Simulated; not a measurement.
# Timings for C7H6F2: HF and r²SCAN

C7H6F2 (SMILES CC12C=C(F)C1C=C2F) has 15 atoms, and is taken here as neutral and with spin multiplicity 1. A run at the r²SCAN-D4/def2-SVP level (156 basis functions) needed 2.3 s, on 4 threads of an Arm Neoverse V1. Every run below took under ten seconds.

Neighbour distances: C–F 1.33 Å, C–C 1.33 to 1.57 Å, C–H 1.07 to 1.09 Å. Single points, run with an electronic-structure code. Hardware for each run: 4 threads of an Arm Neoverse V1.

| Method | Basis | Energy (hartree) | Wall time | Notes |
| --- | --- | --- | --- | --- |
| r²SCAN-D4 | def2-SVP (156 functions) | −469.32081 | 2.3 s | no search from other starts |
| HF | STO-3G (51 functions) | −461.28175 | 0.24 s |  |

No ratio is drawn from the two times, since the runs differ in settings.

The r²SCAN-D4/def2-SVP run was launched with `dft run input.yaml --threads 4 --pin off --max-ram 7830MiB --events-out events.jsonl --progress --plain --runs-dir runs`.

Each time is the wall time of a single run on a shared host, where other jobs can slow it. The program was a development build of December 2026, and later builds may differ in speed. Unless noted, its times include a search for a lower state from other starts. Results belong to these settings; their convergence is not shown here.
